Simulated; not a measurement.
# La3S4 at 3 levels of theory: results, times and hardware

The system is a crystal of composition La3S4. A relaxation of cell and atoms at the r²SCAN level (14 atoms, 5×5×5 k mesh) finished in 42 s, on 4 threads of an Intel Xeon Platinum 8488C (Sapphire Rapids).

Starting cell: 14 atoms, space group I-43d, edges of 7.560 Å, angles of 109.5°, 23.76 Å³ per atom. Relaxations of cell and atoms, computed with an electronic-structure code. Settings: a 5×5×5 k mesh; no spin polarisation. Each run used 4 threads of an Intel Xeon Platinum 8488C (Sapphire Rapids).
- LDA (plane waves to 420 eV with PAW (an earlier set)): 42 s; relaxed volume 22.33 Å³/atom, no gap
- PBE (plane waves to 420 eV with PAW (an earlier set)): 25 s; relaxed volume 23.93 Å³/atom, no gap
- r²SCAN (plane waves to 500 eV with PAW (an earlier set)): 42 s; relaxed volume 24.03 Å³/atom, no gap

No ratio to PBE is drawn for r²SCAN, since the runs differ in settings.

The r²SCAN run was launched with `dft run input.yaml --threads 4 --pin off --max-ram 10240MiB --backend cpu --events-out ev --progress --plain --runs-dir out`.

Times are wall-clock times, each measured once on a host shared with other jobs, which makes it rough. The times of the program are those of a development build of December 2026. Results belong to these settings; their convergence is not shown here.
